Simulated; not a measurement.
# The cost of calculations on C4H6F4S

C4H6F4S (SMILES FC(CCS)C(F)(F)F) has 15 atoms, and is taken here as neutral and with spin multiplicity 1. A run at the CCSD(T)/def2-SVP level (160 basis functions) took 95 s, on 4 threads of an Arm Neoverse V1. Every run below took under five minutes.

Neighbour distances include: C–S 1.82 Å, C–F 1.33 to 1.37 Å, C–C 1.52 Å, S–H 1.35 Å. Single points, computed with an electronic-structure code. Hardware for each run: 4 threads of an Arm Neoverse V1.
- MP2 (def2-TZVPP, 374 functions; 13 frozen orbitals): 16 s; energy −952.34315 hartree, correlation energy −1.83273 hartree
- CCSD(T) (def2-SVP, 160 functions; 13 frozen orbitals): 95 s; energy −951.20893 hartree, correlation energy −1.50857 hartree

No cost ratio is given, since the runs differ in settings.

Another geometry was used too. Neighbour distances include: C–S 1.82 Å, C–F 1.33 to 1.37 Å, C–C 1.52 to 1.54 Å, S–H 1.33 Å. Single point, run with an electronic-structure code. Settings: def2-SVP (160 functions); no search from other starts. r²SCAN-D4 took 2.7 s on 4 threads of an Arm Neoverse V1. Result: energy −952.77942 hartree.

The CCSD(T)/def2-SVP run was launched with `dft run input.yaml --threads 4 --pin off --max-ram 7830MiB --events-out events.jsonl --progress --plain --runs-dir runs`.

Times are wall-clock times, each measured once on a shared host, where other jobs can slow it. The program was a development build of December 2026, and later builds may differ in speed. Unless noted, its times include a search for a lower state from other starts. Results belong to these settings; their convergence is not shown here.
